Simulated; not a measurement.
# How long does PBE0 take for As5?

As5 has 5 atoms, and is taken here with a charge of +1 and with spin multiplicity 3, which need not be its ground state. A run at the PBE0-D4/def2-TZVP level (240 basis functions) needed 15 s, on 4 threads of an Intel Xeon 6975P-C (Granite Rapids). Every run below took under a minute.

Neighbour distances: As–As 2.42 to 2.49 Å. Single points, run with an electronic-structure code. Settings: def2-TZVP (240 functions); unrestricted; no search from other starts. Each one ran with 4 threads of an Intel Xeon 6975P-C (Granite Rapids).
- PBE-D4 (started from an earlier run): 8.5 s; energy −11177.55306 hartree
- r²SCAN-D4 (started from an earlier run): 10 s; energy −11179.15235 hartree
- PBE0-D4: 15 s; energy −11177.85181 hartree

No ratio to PBE-D4 is drawn for r²SCAN-D4 or PBE0-D4, because of different settings or a start from an earlier run.

The PBE0-D4 run was launched with `dft run in.yaml --threads 4 --pin off --events-out ev --progress --plain --max-ram 4787MiB`.

Times are wall-clock times, each measured once on a host shared with other jobs, which makes it rough. The times of the program are those of a development build of December 2026. The results hold for the settings shown, and need not be converged.
